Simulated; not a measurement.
# CH5BSe: results and run times by method

CH5BSe (SMILES BC[SeH]) has 8 atoms, and is taken here as neutral and with spin multiplicity 1. A run at the r²SCAN-D4/def2-SVP level (85 basis functions) finished in 1.2 s, on 2 threads of an Intel Xeon 6975P-C (Granite Rapids). Every run below took under ten seconds.

Neighbour distances include: C–Se 1.99 Å, B–C 1.56 Å, Se–H 1.45 Å, C–H 1.09 to 1.10 Å. Single points, computed with an electronic-structure code. Each run used 2 threads of an Intel Xeon 6975P-C (Granite Rapids).
- r²SCAN-D4 (def2-SVP, 85 functions; no search from other starts): 1.2 s; energy −2467.08379 hartree
- HF (STO-3G, 33 functions): 0.16 s; energy −2438.21550 hartree

No cost ratio is given, since the runs differ in settings.

The r²SCAN-D4/def2-SVP run was launched with `dft run input.yaml --threads 2 --pin off --max-ram 4350MiB --events-out events.jsonl --progress --plain --runs-dir runs`.

Each time is the wall time of a single run on a shared host, where other jobs can slow it. The times of the program are those of a development build of December 2026. Unless noted, its times include a search for a lower state from other starts. The results hold for the settings shown, and need not be converged.
